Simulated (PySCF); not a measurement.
# TbH5S3O: results and run times by method

TbH5S3O has 10 atoms, and is taken here with a charge of +1 and with spin multiplicity 1. A run at the r²SCAN level (123 basis functions) finished in 16 s in PySCF, on 2 threads of an Intel Xeon Platinum 8488C (Sapphire Rapids), building on an earlier run.

Neighbour distances: Tb–S 2.44 to 2.45 Å, Tb–O 2.29 Å, S–H 1.36 Å, O–H 0.97 Å. Single points with forces, run with PySCF 2.14.0. Settings: Tb lcecp-2-SVP with ECP53, S def2-SVP, H def2-SVP, O def2-SVP (123 functions); density fitting; 7 f electrons in the core, outside the multiplicity; started from an earlier run. Hardware for each run: 2 threads of an Intel Xeon Platinum 8488C (Sapphire Rapids).

| Method | Energy (hartree) | HOMO–LUMO gap (eV) | Wall time |
| --- | --- | --- | --- |
| r²SCAN | −1315.56993 | 3.99 | 16 s |
| HF | −1312.71342 | 11.37 | 5.1 s |

No cost ratio is given, because of a start from an earlier run.

The r²SCAN run was launched with `OMP_NUM_THREADS=2 python run.py`.

Times are wall-clock times, each measured once on a host shared with other jobs, which makes it rough. The results hold for the settings shown, and need not be converged.
